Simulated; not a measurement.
# What PBE and HSE06 cost for Si32C

The system is a supercell of composition Si32C with a charge of +1 per cell. A run at the HSE06 level (33 atoms, 1×1×1 shifted k mesh) finished in 40 s, on one NVIDIA H100 GPU and 2 threads of an AMD EPYC 7R13 (Zen 3), building on an earlier run. Every run below took under ten minutes.

Cell: 33 atoms, edges of 9.474 Å, angles of 109.5°, 19.84 Å³ per atom. Single points with forces, computed with an electronic-structure code. Settings: a 1×1×1 shifted k mesh; spin-polarised; total moment held. Hardware for each run: one NVIDIA H100 GPU and 2 threads of an AMD EPYC 7R13 (Zen 3).

| Method | Basis | Gap (eV) | Largest force (eV/Å) | Net moment (μB) | Wall time | Notes |
| --- | --- | --- | --- | --- | --- | --- |
| PBE | PAW (an earlier set), 550 eV | 0.47 | 0.006 | 1.00 | 3.7 s |  |
| r²SCAN | PAW (an earlier set), 500 eV | 0.85 | 0.206 | 1.00 | 6.2 s |  |
| HSE06 | PAW (an earlier set), 420 eV | – | 0.264 | – | 40 s | started from an earlier run; also populations, field gradients and analysis of states |

No ratio to PBE is drawn for r²SCAN or HSE06, since the runs differ in settings. At one k point in this cell, the results of HSE06 may be off.

Another structure of this composition, at the start: 33 atoms, edges of 9.429 Å, angles of 109.5°, 19.55 Å³ per atom. Relaxation of the atoms, run with an electronic-structure code. Further output: populations and fields on a grid. Settings: plane waves to 500 eV with PAW; a 2×2×2 shifted k mesh; spin-polarised. r²SCAN took 5.0 min on 8 threads of an Intel Xeon at 2.5 GHz (Skylake/Cascade Lake). Result: gap 0.39 eV, net moment 1.00 μB.

The r²SCAN (relaxation) run was launched with `dft run input.yaml --threads 8 --pin off --max-ram 20480MiB --backend cpu --events-out ev --progress --plain --runs-dir out`.

Each time is the wall time of a single run on a shared host, where other jobs can slow it. Other jobs may have used the GPU too. The program was a development build of December 2026, and later builds may differ in speed. With spin, its times can include a search for a lower state. Gaps lie between the cell's highest filled and lowest empty level on the k mesh. The 1×1×1 mesh is coarse, and a denser one would cost more. Some runs may not have reached the lowest state. The results hold for the settings shown, and need not be converged.
